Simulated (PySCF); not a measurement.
What B97-2 and PBE0 cost for C6H12BCl

C6H12BCl (SMILES ClCC1BCCCC1) has 20 atoms, and is taken here as neutral and with spin multiplicity 1. An NMR calculation at the PBE0/pcSseg-1 level (203 basis functions) took 64 s in PySCF, on 1 thread of an Arm Neoverse N1. Every run below took under five minutes.

Neighbour distances include: C–Cl 1.80 Å, C–C 1.51 to 1.53 Å, B–C 1.56 to 1.57 Å, C–H 1.10 to 1.12 Å. NMR calculations, run with PySCF 2.14.0 (with in-house routines). Settings: pcSseg-1 (203 functions); density fitting. Each one ran with 1 thread of an Arm Neoverse N1.

Method  Mean C shielding (ppm)  Mean H shielding (ppm)  HOMO–LUMO gap (eV)  Wall time  Notes
B97-2   147.9                   29.07                   6.71                62 s
PBE0    148.3                   28.93                   6.93                64 s       also field gradients

No ratio is drawn from the two times, since the runs differ in settings.

Times are wall-clock times, each measured once on a host shared with other jobs, which makes it rough. The results hold for the settings shown, and need not be converged.
